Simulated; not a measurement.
# How long does CCSD(T) take for C5H5?

C5H5 has 10 atoms, and is taken here with a charge of −1 and with spin multiplicity 1. A run at the CCSD(T)/def2-TZVPD level (230 basis functions) needed 6.3 min, on 4 threads of an Intel Xeon at 2.5 GHz, building on an earlier run.

Neighbour distances: C–C 1.37 to 1.57 Å, C–H 1.11 to 1.13 Å. Single points, computed with an electronic-structure code. Settings: def2-TZVPD (230 functions); no search from other starts; started from an earlier run. Each one ran with 4 threads of an Intel Xeon at 2.5 GHz.

| Method | Energy (hartree) | Correlation energy (hartree) | HOMO–LUMO gap (eV) | Wall time | Notes |
| --- | --- | --- | --- | --- | --- |
| PBE-D4 | −193.19164 | – | 1.89 | 10 s | also forces |
| B97M-V | −193.44453 | – | 2.16 | 17 s |  |
| r²SCAN-D4 | −193.31511 | – | 2.24 | 11 s |  |
| PBE0-D4 | −193.20328 | – | 3.38 | 7.5 s |  |
| r²SCAN0-D4 | −193.29129 | – | 3.88 | 12 s |  |
| CCSD(T) | −192.99123 | −0.89436 | – | 6.3 min | 5 frozen orbitals |

No ratio to PBE-D4 is drawn for the higher levels, since the runs differ in settings. The highest filled level lies above zero in at least one run, where the extra charge is then held only by the finite basis.

The CCSD(T) run was launched with `dft run in.yaml --threads 4 --pin off --events-out ev --progress --plain --max-ram 3916MiB`.

Each time is the wall time of a single run on a host shared with other jobs, which makes it rough. The times of the program are those of a development build of December 2026. Results belong to these settings; their convergence is not shown here.
